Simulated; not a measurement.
# How long does CCSD(T) take for Si3HClF?

Si3HClF (SMILES F[SiH]1[Si]=[Si]1Cl) has 6 atoms, and is taken here as neutral and with spin multiplicity 2. A run at the CCSD(T)/def2-SVP level (91 basis functions) needed 14 s, on 2 threads of an Intel Xeon 6975P-C (Granite Rapids). Every run below took under a minute.

Neighbour distances: Si–Cl 2.07 Å, Si–Si 2.18 to 2.35 Å, Si–F 1.65 Å, Si–H 1.51 Å. Single points, run with an electronic-structure code. Settings: unrestricted. Each one ran with 2 threads of an Intel Xeon 6975P-C (Granite Rapids).
- PBE0 (def2-TZVPD, 224 functions; also forces): 17 s; energy −1428.62764 hartree, dipole 1.35 D
- MP2 (def2-TZVPP, 213 functions; 21 frozen orbitals): 28 s; energy −1427.16416 hartree, correlation energy −0.75404 hartree
- CCSD(T) (def2-SVP, 91 functions; 21 frozen orbitals): 14 s; energy −1426.44935 hartree, correlation energy −0.64023 hartree

No ratio to PBE0/def2-TZVPD is drawn for MP2/def2-TZVPP or CCSD(T)/def2-SVP, since the runs differ in settings.

The CCSD(T)/def2-SVP run was launched with `dft run input.yaml --threads 2 --pin off --max-ram 4350MiB --events-out events.jsonl --progress --plain --runs-dir runs`.

Times are wall-clock times, each measured once on a shared host, where other jobs can slow it. The program was a development build of December 2026, and later builds may differ in speed. Unless noted, its times include a search for a lower state from other starts. Results belong to these settings; their convergence is not shown here.
